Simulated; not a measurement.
# The cost of calculations on Ga3N4

Ga3N4 has 7 atoms, and is taken here with a charge of −1 and with spin multiplicity 1. A run at the RPA@PBE/def2-TZVPD level (310 basis functions) needed 17 s, on 4 threads of an Arm Neoverse V1, building on an earlier run. Every run below took under five minutes.

Neighbour distances: Ga–Ga 3.04 Å, Ga–N 2.20 to 2.34 Å, N–N 1.23 Å. Single points, computed with an electronic-structure code. Settings: def2-TZVPD (310 functions); no search from other starts; started from an earlier run. Each run used 4 threads of an Arm Neoverse V1.

| Method | Energy (hartree) | Correlation energy (hartree) | HOMO–LUMO gap (eV) | Wall time | Notes |
| --- | --- | --- | --- | --- | --- |
| BLYP-D4 | −5993.94313 | – | 1.09 | 7.5 s |  |
| PBE-D4 | −5992.63751 | – | 1.09 | 7.0 s | also forces |
| r²SCAN-D4 | −5993.56552 | – | 1.26 | 13 s |  |
| HF | −5987.53040 | – | 6.43 | 32 s |  |
| PBE0-D4 | −5992.69462 | – | 2.67 | 19 s |  |
| ωB97M-V | −5993.32606 | – | 5.83 | 2.0 min |  |
| MP2 | −5989.10919 | −1.57869 | – | 60 s | 31 frozen orbitals |
| RPA@PBE | −5989.66373 | −2.25616 | – | 17 s | 31 frozen orbitals |

No ratio to PBE-D4 is drawn for the higher levels, since the runs differ in settings. The highest filled level lies above zero in at least one run, where the extra charge is then held only by the finite basis.

The RPA@PBE run was launched with `dft run in.yaml --threads 4 --pin off --events-out ev --progress --plain --max-ram 4787MiB`.

Each time is the wall time of a single run on a host shared with other jobs, which makes it rough. The times of the program are those of a development build of December 2026. The results hold for the settings shown, and need not be converged.
